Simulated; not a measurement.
# Timings for BN3H8O: HF and CAM-B3LYP

BN3H8O has 13 atoms, and is taken here as neutral and with spin multiplicity 1. A geometry optimisation at the CAM-B3LYP-D4/def2-SVP level (110 basis functions) took 51 s, on 4 threads of an Arm Neoverse V2. Every run below took under five minutes.

Neighbour distances at the start: B–O 1.40 Å, B–N 1.42 to 1.43 Å, O–H 0.96 Å, N–H 1.01 to 1.04 Å. No bond of normal length joins BN2H5O and NH3, which come within 2.21 Å. Geometry optimisation, computed with an electronic-structure code. Settings: def2-SVP (110 functions). CAM-B3LYP-D4 took 51 s on 4 threads of an Arm Neoverse V2. Result: energy −268.96701 hartree, dipole 1.90 D.

Neighbour distances at the start: B–O 1.39 Å, B–N 1.42 to 1.43 Å, O–H 0.94 Å, N–H 0.99 to 1.03 Å. No bond of normal length joins BN2H5O and NH3, which come within 2.21 Å. Geometry optimisation, run with an electronic-structure code. Settings: 6-31G* (91 functions). HF took 71 s on 1 thread of an Arm Neoverse V2. Result: energy −267.68039 hartree, dipole 3.54 D.

The CAM-B3LYP-D4/def2-SVP run was launched with `dft run input.yaml --threads 4 --pin off --max-ram 5120MiB --backend cpu --events-out ev --progress --plain --runs-dir out`.

Each time is the wall time of a single run on a host shared with other jobs, which makes it rough. The times of the program are those of a development build of December 2026. Unless noted, its times include a search for a lower state from other starts. Results belong to these settings; their convergence is not shown here.
